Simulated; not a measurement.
# How long does r²SCAN take for CHBrSi2?

CHBrSi2 (SMILES [SiH]C#[Si]Br) has 5 atoms, and is taken here as neutral and with spin multiplicity 1. A run at the r²SCAN-D4/def2-SVP level (87 basis functions) finished in 2.7 s, on 2 threads of an Intel Xeon at 2.5 GHz (Skylake/Cascade Lake).

Neighbour distances: Si–Br 2.35 Å, Si–C 1.70 to 1.85 Å, Si–H 1.45 Å. Single points, run with an electronic-structure code. Each one ran with 2 threads of an Intel Xeon at 2.5 GHz (Skylake/Cascade Lake).
- r²SCAN-D4 (def2-SVP, 87 functions; no search from other starts): 2.7 s; energy −3191.11604 hartree
- HF (STO-3G, 42 functions): 1.1 s; energy −3153.63651 hartree

No cost ratio is given, since the runs differ in settings.

The r²SCAN-D4/def2-SVP run was launched with `dft run input.yaml --threads 2 --pin off --max-ram 4350MiB --events-out events.jsonl --progress --plain --runs-dir runs`.

Times are wall-clock times, each measured once on a shared host, where other jobs can slow it. The times of the program are those of a development build of December 2026. Unless noted, its times include a search for a lower state from other starts. Results belong to these settings; their convergence is not shown here.
